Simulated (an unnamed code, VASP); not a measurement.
# The cost of calculations on CdSnAs2

The system is a crystal of composition CdSnAs2. A run at the HSE06 level (4 atoms, 4×4×4 k mesh) finished in 1.9 min in the unnamed code, on 2 threads of an Intel Xeon Platinum 8488C (Sapphire Rapids).

Cell: 4 atoms, space group P-4m2, edges of 4.280, 4.280 and 6.191 Å, angles of 90°, 28.36 Å³ per atom. Single points with forces and stress, computed with the unnamed code. Settings: no spin polarisation. Each one ran with 2 threads of an Intel Xeon Platinum 8488C (Sapphire Rapids).

| Method | Basis | k mesh | Gap (eV) | Pressure (GPa) | Largest force (eV/Å) | Wall time | Notes |
| --- | --- | --- | --- | --- | --- | --- | --- |
| PBE | PAW, 420 eV | 6×6×4 | none | 1.9 | 0.126 | 7.8 s | also bands on a path |
| r²SCAN | PAW, 500 eV | 6×6×4 | none | 0.0 | 0.000 | 11 s | also bands on a path and fields on a grid |
| HSE06 | PAW, 420 eV | 4×4×4 | none | 0.2 | 0.102 | 1.9 min | also bands on a path |
| PBE0 | PAW, 420 eV | 4×4×4 | 0.46 | −0.2 | 0.116 | 2.3 min | also fields on a grid |

No ratio to PBE is drawn for r²SCAN, HSE06 or PBE0, since the runs differ in settings.

Starting cell: 4 atoms, space group P-4m2, edges of 4.359, 4.359 and 6.192 Å, angles of 90°, 29.41 Å³ per atom. Relaxations of cell and atoms, computed with VASP 6.6.1. Settings: no spin polarisation.

| Method | Basis | k mesh | Relaxed volume (Å³/atom) | Gap (eV) | Hardware |
| --- | --- | --- | --- | --- | --- |
| PBEsol | PAW (As, Cd, Sn_d), 500 eV | 10×10×8 | 28.03 | none | 1 MPI rank, AMD EPYC (Zen 5) |
| r²SCAN | PAW (As, Cd, Sn_d), 550 eV | 6×6×4 | 28.39 | none | 1 MPI rank, Intel Xeon |

Starting cell: 4 atoms, space group P-4m2, edges of 4.280, 4.280 and 6.191 Å, angles of 90°, 28.36 Å³ per atom. Relaxation of cell and atoms, computed with the unnamed code. Further output: fields on a grid. Settings: plane waves to 420 eV with PAW; a 4×4×4 k mesh; no spin polarisation. HSE06 took 5.9 min on 2 threads of an Intel Xeon Platinum 8488C (Sapphire Rapids). Result: relaxed volume 28.47 Å³/atom, no gap.

The HSE06 (single point) run was launched with `dft run input.yaml --threads 2 --pin off --max-ram 2211MiB --backend cpu --events-out ev --progress --plain --runs-dir out`.

Times are wall-clock times, each measured once on a host shared with other jobs, which makes it rough. The times of the unnamed code are those of a development build of December 2026. Gaps are read on the k mesh, which can miss the band edges. Results belong to these settings; their convergence is not shown here.
